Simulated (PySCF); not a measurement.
# How long does M06-L take for HfNH3Cl3?

HfNH3Cl3 has 8 atoms, and is taken here with a charge of +1 and with spin multiplicity 1. A run at the M06-L level (115 basis functions) took 10 s in PySCF, on 2 threads of an Arm Neoverse V1, building on an earlier run. Every run below took under a minute.

Neighbour distances: Hf–Cl 2.30 Å, Hf–N 2.27 Å, N–H 1.03 Å. Single points with forces, run with PySCF 2.14.0. Settings: Hf def2-SVP with ECP60, Cl def2-SVP, N def2-SVP, H def2-SVP (115 functions); density fitting; started from an earlier run. Hardware for each run: 2 threads of an Arm Neoverse V1.

| Method | Energy (hartree) | HOMO–LUMO gap (eV) | Wall time |
| --- | --- | --- | --- |
| M06-L | −1484.76558 | 5.27 | 10 s |
| TPSS | −1484.80349 | 5.00 | 10 s |

No ratio is drawn from the two times, because of a start from an earlier run.

The M06-L run was launched with `OMP_NUM_THREADS=2 python run.py`.

Times are wall-clock times, each measured once on a host shared with other jobs, which makes it rough. Results belong to these settings; their convergence is not shown here.
